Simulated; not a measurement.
# C3H4F: results and run times by method

C3H4F (SMILES C=C([CH2-])F) has 8 atoms, and is taken here with a charge of −1 and with spin multiplicity 1. A run at the CCSD(T)/def2-TZVPPD level (219 basis functions) took 1.7 min, on 2 threads of an Arm Neoverse V2. Every run below took under five minutes.

Neighbour distances: C–F 1.39 Å, C–C 1.38 Å, C–H 1.08 Å. Single points, run with an electronic-structure code. Settings: def2-TZVPPD (219 functions). Hardware for each run: 2 threads of an Arm Neoverse V2.

| Method | Energy (hartree) | Correlation energy (hartree) | HOMO–LUMO gap (eV) | Wall time | Notes |
| --- | --- | --- | --- | --- | --- |
| PBE-D4 | −216.37040 | – | – | 2.1 s |  |
| r²SCAN-D4 | −216.50287 | – | – | 4.3 s |  |
| B3LYP-D4 | −216.63306 | – | – | 3.4 s |  |
| PBE0-D4 | −216.37725 | – | 3.34 | 3.0 s |  |
| ωB97M-V | −216.53206 | – | – | 11 s |  |
| CCSD(T) | −216.20227 | −0.81975 | – | 1.7 min | 4 frozen orbitals |

With matching settings and hardware, r²SCAN-D4 took about 2.0 times as long as PBE-D4, ωB97M-V about 5.1 times and CCSD(T) about 48 times. The highest filled level lies above zero in at least one run, where the extra charge is then held only by the finite basis.

The CCSD(T) run was launched with `dft run in.yaml --threads 2 --pin off --events-out ev --progress --plain --max-ram 4352MiB`.

Times are wall-clock times, each measured once on a shared host, where other jobs can slow it. The program was a development build of December 2026, and later builds may differ in speed. Unless noted, its times include a search for a lower state from other starts. The results hold for the settings shown, and need not be converged.
